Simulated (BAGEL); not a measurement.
# B2NH4Cl at 2 levels of theory: results, times and hardware

B2NH4Cl (SMILES NBBCl) has 8 atoms, and is taken here as neutral and with spin multiplicity 1. A run at the PBE0/def2-SVPD level (119 basis functions) needed 14 s in BAGEL, on 1 thread of an Intel Xeon 6975P-C (Granite Rapids).

Neighbour distances include: B–Cl 1.71 Å, B–N 1.38 Å, B–B 1.67 Å, N–H 1.01 Å. Single points, run with BAGEL 1.2.2. Settings: def2-SVPD (119 functions); density fitting with qzvpp-jkfit. Each run used 1 thread of an Intel Xeon 6975P-C (Granite Rapids).

| Method | Energy (hartree) | HOMO–LUMO gap (eV) | Dipole (D) | Wall time |
| --- | --- | --- | --- | --- |
| HF | −565.49457 | 12.66 | 2.31 | 1.9 s |
| PBE0 | −566.61271 | 6.14 | 2.37 | 14 s |

No cost ratio is given, because of a very short run.

The PBE0 run was launched with `BAGEL_NUM_THREADS=1 BAGEL input.json > input.out`.

Times are wall-clock times, each measured once on a shared host, where other jobs can slow it. The results hold for the settings shown, and need not be converged.
